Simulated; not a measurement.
What PBE and r²SCAN cost for CaZn

The system is a crystal of composition CaZn. A run at the r²SCAN level (4 atoms, 8×10×6 k mesh) needed 1.9 min, on 1 thread of an Arm Neoverse N1. Every run below took under five minutes.

Cell: 4 atoms, space group Pmma, edges of 5.226, 3.673 and 5.239 Å, angles of 90°, 25.14 Å³ per atom. Single points with forces and stress, run with an electronic-structure code. Settings: no spin polarisation.

Method  Basis        k mesh  Gap (eV)  Pressure (GPa)  Largest force (eV/Å)  Wall time  Hardware                   Notes
PBE     PAW, 420 eV  8×12×8  none      −0.2            0.034                 2.2 min    1 thread, Arm Neoverse V2  also analysis of states
r²SCAN  PAW, 500 eV  8×10×6  none      −1.0            0.043                 1.9 min    1 thread, Arm Neoverse N1  also Bader charges and fields on a grid

No cost ratio is given, since the runs differ in hardware and settings.

The r²SCAN run was launched with:
    dft run input.yaml --threads 1 --pin off --max-ram 2560MiB --backend cpu --events-out ev --progress --plain --runs-dir out

Times are wall-clock times, each measured once on a shared host, where other jobs can slow it. The program was a development build of December 2026, and later builds may differ in speed. Results belong to these settings; their convergence is not shown here.
